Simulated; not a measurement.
# The cost of calculations on C2H6BO

C2H6BO has 10 atoms, and is taken here with a charge of +1 and with spin multiplicity 1. A run at the B3LYP-D4/def2-TZVPP level (208 basis functions) took 2.4 s, on 2 threads of an Arm Neoverse V2. Every run below took under ten seconds.

Neighbour distances include: C–O 1.32 to 1.42 Å, B–C 1.49 Å, O–H 0.98 Å, C–H 1.08 Å. Single points, run with an electronic-structure code. Settings: def2-TZVPP (208 functions). Each one ran with 2 threads of an Arm Neoverse V2.

| Method | Energy (hartree) | HOMO–LUMO gap (eV) | Wall time |
| --- | --- | --- | --- |
| PBE-D4 | −179.26477 | – | 3.6 s |
| r²SCAN-D4 | −179.38143 | – | 4.3 s |
| B3LYP-D4 | −179.50416 | – | 2.4 s |
| PBE0-D4 | −179.26567 | 2.94 | 2.5 s |
| ωB97M-V | −179.38615 | – | 7.5 s |

With matching settings and hardware, r²SCAN-D4 took about 1.2 times as long as PBE-D4, and ωB97M-V about 2.1 times.

The B3LYP-D4 run was launched with `dft run in.yaml --threads 2 --pin off --events-out ev --progress --plain --max-ram 4352MiB`.

Times are wall-clock times, each measured once on a host shared with other jobs, which makes it rough. The program was a development build of December 2026, and later builds may differ in speed. Unless noted, its times include a search for a lower state from other starts. Results belong to these settings; their convergence is not shown here.
